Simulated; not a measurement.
C5H13InO: results and run times by method

C5H13InO (SMILES C[O][In]([CH3])[CH](C)C) has 20 atoms, and is taken here as neutral and with spin multiplicity 1. A run at the CCSD(T)/def2-TZVPP level (418 basis functions) took 26 s, on one NVIDIA H100 GPU and 2 threads of an AMD EPYC 7R13 (Zen 3). Every run below took under a minute.

Neighbour distances include: In–O 2.01 Å, In–C 2.15 to 2.16 Å, C–O 1.39 Å, C–C 1.52 Å. Single points, run with an electronic-structure code. Settings: core potential. Each one ran with one NVIDIA H100 GPU and 2 threads of an AMD EPYC 7R13 (Zen 3).

Method      Basis                       Energy (hartree)  Correlation energy (hartree)  HOMO–LUMO gap (eV)  Dipole (D)  Wall time  Notes
BLYP-D4     def2-TZVPP (418 functions)  −463.66902        –                             3.84                –           4.5 s
revPBE-D4   def2-TZVPP (418 functions)  −463.82306        –                             3.93                –           4.6 s
B97M-V      def2-TZVPP (418 functions)  −463.80019        –                             4.22                –           5.5 s
r²SCAN-D4   def2-TZVPP (418 functions)  −463.72842        –                             4.40                2.26        8.0 s      also forces
HSE06-D4    def2-TZVPP (418 functions)  −463.48051        –                             5.25                –           5.5 s
PBE0-D4     def2-TZVPP (418 functions)  −463.49892        –                             6.01                –           3.0 s
r²SCAN0-D4  def2-TZVPP (418 functions)  −463.66592        –                             6.37                –           3.6 s
B2PLYP      def2-TZVPP (418 functions)  −463.35974        –                             –                   –           8.5 s      10 frozen orbitals
MP2         def2-QZVPP (814 functions)  −462.77386        −1.69020                      –                   –           27 s       10 frozen orbitals
RPA@PBE     def2-TZVPP (418 functions)  −463.27467        −2.29187                      –                   –           8.1 s      10 frozen orbitals
CCSD(T)     def2-TZVPP (418 functions)  −462.60453        −1.53563                      –                   –           26 s       10 frozen orbitals

No ratio to BLYP-D4/def2-TZVPP is drawn for the higher levels, because of different settings or a GPU on a shared host.

The CCSD(T)/def2-TZVPP run was launched with:
    dft run in.yaml --threads 2 --pin off --events-out ev --progress --plain --max-ram 32768MiB --backend cuda --devices 0, --max-vram 18GiB

Times are wall-clock times, each measured once on a shared host, where other jobs can slow it. Other jobs may have used the GPU too. The program was a development build of December 2026, and later builds may differ in speed. Unless noted, its times include a search for a lower state from other starts. Results belong to these settings; their convergence is not shown here.
